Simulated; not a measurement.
# The cost of calculations on La4Hf2O

The system is a crystal of composition La4Hf2O. A run at the r²SCAN level (7 atoms, 12×12×2 k mesh) took 62 s, on 1 thread of an Intel Xeon at 2.7 GHz. Every run below took under five minutes.

Cell: 7 atoms, space group P-3m1, edges of 3.516, 3.516 and 17.740 Å, angles of 90°, 90° and 120°, 27.13 Å³ per atom. Single points with forces and stress, computed with an electronic-structure code. Settings: no spin polarisation. Each run used 1 thread of an Intel Xeon at 2.7 GHz.

| Method | Basis | k mesh | Gap (eV) | Pressure (GPa) | Largest force (eV/Å) | Wall time |
| --- | --- | --- | --- | --- | --- | --- |
| PBE | PAW, 420 eV | 6×6×2 | none | 0.2 | 0.029 | 15 s |
| r²SCAN | PAW, 500 eV | 12×12×2 | none | −0.4 | 0.101 | 62 s |

No cost ratio is given, since the runs differ in settings.

The r²SCAN run was launched with `dft run input.yaml --threads 1 --pin off --max-ram 2560MiB --backend cpu --events-out ev --progress --plain --runs-dir out`.

Times are wall-clock times, each measured once on a host shared with other jobs, which makes it rough. The times of the program are those of a development build of December 2026. The results hold for the settings shown, and need not be converged.
